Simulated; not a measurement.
# The cost of calculations on SiNH5BrF

SiNH5BrF has 9 atoms, and is taken here as neutral and with spin multiplicity 1. A run at the CCSD(T)/def2-TZVPP level (222 basis functions) finished in 2.0 min, on 4 threads of an Arm Neoverse V1. Every run below took under five minutes.

Neighbour distances include: Si–Br 2.71 Å, Si–F 1.89 Å, Si–N 1.69 Å, Br–H 1.71 Å. The geometry comes from a search for a transition state. Single points, computed with an electronic-structure code. Hardware for each run: 4 threads of an Arm Neoverse V1.

| Method | Basis | Energy (hartree) | Correlation energy (hartree) | HOMO–LUMO gap (eV) | Wall time | Notes |
| --- | --- | --- | --- | --- | --- | --- |
| LDA | def2-TZVPP (222 functions) | −3015.55328 | – | – | 1.1 s |  |
| PBE-D4 | def2-TZVPP (222 functions) | −3020.68290 | – | – | 1.7 s |  |
| B97M-V | def2-TZVPP (222 functions) | −3020.78903 | – | – | 7.0 s |  |
| r²SCAN-D4 | def2-TZVPP (222 functions) | −3021.26807 | – | – | 3.6 s |  |
| HF | STO-3G (42 functions) | −2984.90883 | – | – | 0.15 s |  |
| B3LYP-D4 | def2-TZVPP (222 functions) | −3021.44201 | – | – | 2.4 s |  |
| PBE0-D4 | def2-TZVPP (222 functions) | −3020.80119 | – | 7.43 | 2.5 s |  |
| ωB97M-V | def2-TZVPP (222 functions) | −3021.15698 | – | – | 7.5 s |  |
| B2PLYP | def2-TZVPP (222 functions) | −3020.77361 | – | – | 4.6 s | 16 frozen orbitals |
| MP2 | def2-QZVPP (423 functions) | −3019.60176 | −1.28004 | – | 17 s | 16 frozen orbitals |
| RPA@PBE | def2-TZVPP (222 functions) | −3019.62104 | −1.42639 | – | 4.1 s | 16 frozen orbitals |
| CCSD(T) | def2-TZVPP (222 functions) | −3019.22240 | −0.96691 | – | 2.0 min | 16 frozen orbitals |

At the same numerical settings on the same kind of machine, B2PLYP/def2-TZVPP took about 2.7 times as long as PBE-D4/def2-TZVPP, RPA@PBE/def2-TZVPP about 2.4 times and CCSD(T)/def2-TZVPP about 71 times. No ratio to PBE-D4/def2-TZVPP is drawn for MP2/def2-QZVPP, since the runs differ in settings.

The CCSD(T)/def2-TZVPP run was launched with `dft run in.yaml --threads 4 --pin off --events-out ev --progress --plain --max-ram 9574MiB`.

Times are wall-clock times, each measured once on a host shared with other jobs, which makes it rough. The times of the program are those of a development build of December 2026. Unless noted, its times include a search for a lower state from other starts. The results hold for the settings shown, and need not be converged.
